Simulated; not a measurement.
# Timings for TeO5: PBE and r²SCAN

The system is a crystal of composition TeO5. A run at the r²SCAN level (6 atoms, 6×6×6 k mesh) finished in 10 s, on 1 thread of an AMD EPYC 7R43 (Zen 3). Every run below took under a minute.

Starting cell: 6 atoms, space group R-3m, edges of 4.107 Å, angles of 89.2°, 11.54 Å³ per atom. Relaxation of cell and atoms, computed with an electronic-structure code. Settings: plane waves to 420 eV with PAW; a 6×6×6 k mesh; no spin polarisation. PBE took 46 s on 1 thread of an AMD EPYC 7R43 (Zen 3). Result: relaxed volume 11.37 Å³/atom, no gap.

Another cell: 6 atoms, space group R-3m, edges of 4.086 Å, angles of 89.1°, 11.37 Å³ per atom. Single point with forces and stress, run with an electronic-structure code. Settings: plane waves to 500 eV with PAW; a 6×6×6 k mesh; no spin polarisation. r²SCAN took 10 s on 1 thread of an AMD EPYC 7R43 (Zen 3). Result: no gap, pressure −7.0 GPa, largest force 0.872 eV/Å.

The forces show that the atoms are well away from equilibrium.

The r²SCAN run was launched with `dft run input.yaml --threads 1 --pin off --max-ram 2560MiB --backend cpu --events-out ev --progress --plain --runs-dir out`.

Times are wall-clock times, each measured once on a shared host, where other jobs can slow it. The program was a development build of December 2026, and later builds may differ in speed. Results belong to these settings; their convergence is not shown here.
